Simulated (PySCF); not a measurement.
C2H5BCl2GeO: results and run times by method

C2H5BCl2GeO (SMILES C[C](=O)[GeH2][B](Cl)Cl) has 12 atoms, and is taken here as neutral and with spin multiplicity 1. A TDDFT calculation at the PBE0/def2-SVPD level (215 basis functions) finished in 69 s in PySCF, on 1 thread of an Arm Neoverse N1. Every run below took under five minutes.

Neighbour distances include: Ge–C 2.02 Å, B–Ge 2.02 Å, B–Cl 1.70 to 1.71 Å, C–O 1.20 Å. TDDFT calculations with polarisability, computed with PySCF 2.14.0 (with in-house routines). Settings: def2-SVPD (215 functions); density fitting. Each one ran with 1 thread of an Arm Neoverse N1.

Method  Lowest singlet excitation (eV)  HOMO–LUMO gap (eV)  Wall time  Notes
BP86    2.97                            2.56                74 s       6 singlets and 5 triplets
PBE0    3.49                            4.60                69 s       6 singlets and 2 triplets

No cost ratio is given, since the runs differ in settings.

Times are wall-clock times, each measured once on a shared host, where other jobs can slow it. The results hold for the settings shown, and need not be converged.
